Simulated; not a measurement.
MoH3O4Cl at 2 levels of theory: results, times and hardware

MoH3O4Cl has 9 atoms, and is taken here as neutral and with spin multiplicity 1. A run at the r²SCAN-D4/def2-SVP level (120 basis functions) finished in 2.9 s, on 2 threads of an Arm Neoverse V2. Every run below took under ten seconds.

Neighbour distances: Mo–Cl 2.20 Å, Mo–O 1.73 to 1.82 Å, O–O 1.42 Å, O–H 0.97 Å. Single points, run with an electronic-structure code. Each run used 2 threads of an Arm Neoverse V2.

Method     Basis                     Energy (hartree)  HOMO–LUMO gap (eV)  Wall time  Notes
r²SCAN-D4  def2-SVP (120 functions)  −830.56470        1.49                2.9 s      no search from other starts; core potential
HF         STO-3G (59 functions)     −4687.71472       –                   0.66 s

No cost ratio is given, since the runs differ in settings.

The r²SCAN-D4/def2-SVP run was launched with:
    dft run input.yaml --threads 2 --pin off --max-ram 5220MiB --events-out events.jsonl --progress --plain --runs-dir runs

Each time is the wall time of a single run on a host shared with other jobs, which makes it rough. The program was a development build of December 2026, and later builds may differ in speed. Unless noted, its times include a search for a lower state from other starts. Results belong to these settings; their convergence is not shown here.
